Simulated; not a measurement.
# BHOBrF: results and run times by method

BHOBrF has 5 atoms, and is taken here with a charge of +1 and with spin multiplicity 2. A run at the CCSD/def2-SVPD level (115 basis functions) took 4.7 min, on 1 thread of an Arm Neoverse V2.

Neighbour distances: B–Br 1.93 Å, B–F 1.31 Å, B–O 1.34 Å, O–H 0.96 Å. Single points, computed with an electronic-structure code. Settings: unrestricted. Hardware for each run: 1 thread of an Arm Neoverse V2.

| Method | Basis | Energy (hartree) | Correlation energy (hartree) | Wall time | Notes |
| --- | --- | --- | --- | --- | --- |
| PBE | def2-SVPD (115 functions) | −2773.37102 | – | 28 s |  |
| SVWN5 | def2-SVPD (115 functions) | −2768.97792 | – | 17 s |  |
| r²SCAN | def2-SVPD (115 functions) | −2773.85730 | – | 78 s |  |
| HF | def2-SVPD (115 functions) | −2771.29376 | – | 18 s |  |
| B3LYP | 6-31G* (82 functions) | −2774.12802 | – | 26 s |  |
| MP2 | def2-SVPD (115 functions) | −2771.97085 | −0.67709 | 21 s | 12 frozen orbitals |
| CCSD | def2-SVPD (115 functions) | −2771.98426 | −0.69050 | 4.7 min | 12 frozen orbitals |

No ratio to PBE/def2-SVPD is drawn for the higher levels, because of different settings or searches for a lower state. MP2/def2-SVPD gives 98 % of the correlation energy of CCSD/def2-SVPD.

The CCSD/def2-SVPD run was launched with `dft run run.yaml --threads 1 --pin off --max-ram 2610MiB --events-out events.jsonl --progress --plain --runs-dir runs`.

Each time is the wall time of a single run on a shared host, where other jobs can slow it. The program was a development build of December 2026, and later builds may differ in speed. Unless noted, its times include a search for a lower state from other starts. Results belong to these settings; their convergence is not shown here.
